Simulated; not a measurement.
# Timings for AlH5SO2: PBE, CCSD(T) and more

AlH5SO2 has 9 atoms, and is taken here as neutral and with spin multiplicity 1. A run at the CCSD(T)/def2-TZVPP level (216 basis functions) finished in 53 s, on 4 threads of an Arm Neoverse V2.

Neighbour distances include: Al–S 2.57 Å, Al–O 1.71 Å, S–H 1.34 Å, Al–H 1.59 Å. The geometry need not be a minimum. Single points, run with an electronic-structure code. Hardware for each run: 4 threads of an Arm Neoverse V2.

| Method | Basis | Energy (hartree) | Correlation energy (hartree) | HOMO–LUMO gap (eV) | Wall time | Notes |
| --- | --- | --- | --- | --- | --- | --- |
| BLYP-D4 | def2-TZVPP (216 functions) | −794.27375 | – | – | 1.3 s |  |
| PBE-D4 | def2-TZVPP (216 functions) | −793.81755 | – | – | 1.4 s |  |
| B97M-V | def2-TZVPP (216 functions) | −794.08388 | – | – | 7.0 s |  |
| r²SCAN-D4 | def2-TZVPP (216 functions) | −794.16316 | – | – | 3.1 s |  |
| HF | STO-3G (33 functions) | −782.82222 | – | – | 0.10 s |  |
| B3LYP-D4 | def2-TZVPP (216 functions) | −794.34672 | – | – | 1.8 s |  |
| PBE0-D4 | def2-TZVPP (216 functions) | −793.87447 | – | 7.51 | 1.9 s |  |
| ωB97M-V | def2-TZVPP (216 functions) | −794.19823 | – | – | 6.0 s |  |
| B2PLYP | def2-TZVPP (216 functions) | −793.95019 | – | – | 3.4 s | 12 frozen orbitals |
| MP2 | def2-QZVPP (404 functions) | −793.15688 | −0.82895 | – | 11 s | 12 frozen orbitals |
| RPA@PBE | def2-TZVPP (216 functions) | −793.48859 | −1.23954 | – | 3.4 s | 12 frozen orbitals |
| CCSD(T) | def2-TZVPP (216 functions) | −793.12954 | −0.82837 | – | 53 s | 12 frozen orbitals |

With matching settings and hardware, B2PLYP/def2-TZVPP took about 2.5 times as long as PBE-D4/def2-TZVPP, RPA@PBE/def2-TZVPP about 2.5 times and CCSD(T)/def2-TZVPP about 39 times. No ratio to PBE-D4/def2-TZVPP is drawn for MP2/def2-QZVPP, since the runs differ in settings.

The CCSD(T)/def2-TZVPP run was launched with `dft run in.yaml --threads 4 --pin off --events-out ev --progress --plain --max-ram 9574MiB`.

Times are wall-clock times, each measured once on a host shared with other jobs, which makes it rough. The times of the program are those of a development build of December 2026. Unless noted, its times include a search for a lower state from other starts. The results hold for the settings shown, and need not be converged.
